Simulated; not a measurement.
# Timings for YTl: PBE and r²SCAN

The system is a crystal of composition YTl. A relaxation of cell and atoms at the r²SCAN level (4 atoms, 6×6×2 k mesh) finished in 2.8 min, on 1 thread of a virtual AMD Turin (Zen 5).

Starting cell: 4 atoms, space group P6_3/mmc, edges of 3.757, 3.757 and 9.995 Å, angles of 90°, 90° and 120°, 30.54 Å³ per atom. Relaxations of cell and atoms, computed with an electronic-structure code. Settings: a 6×6×2 k mesh; no spin polarisation.

| Method | Basis | Relaxed volume (Å³/atom) | Gap (eV) | Wall time | Hardware |
| --- | --- | --- | --- | --- | --- |
| PBE | PAW, 420 eV | 38.56 | none | 69 s | 1 thread, Arm Neoverse V1 |
| r²SCAN | PAW, 500 eV | 37.71 | none | 2.8 min | 1 thread, virtual AMD Turin (Zen 5) |

No cost ratio is given, since the runs differ in hardware and settings.

The r²SCAN run was launched with `dft run input.yaml --threads 1 --pin off --max-ram 3072MiB --backend cpu --events-out ev --progress --plain --runs-dir out`.

Times are wall-clock times, each measured once on a host shared with other jobs, which makes it rough. The program was a development build of December 2026, and later builds may differ in speed. Results belong to these settings; their convergence is not shown here.
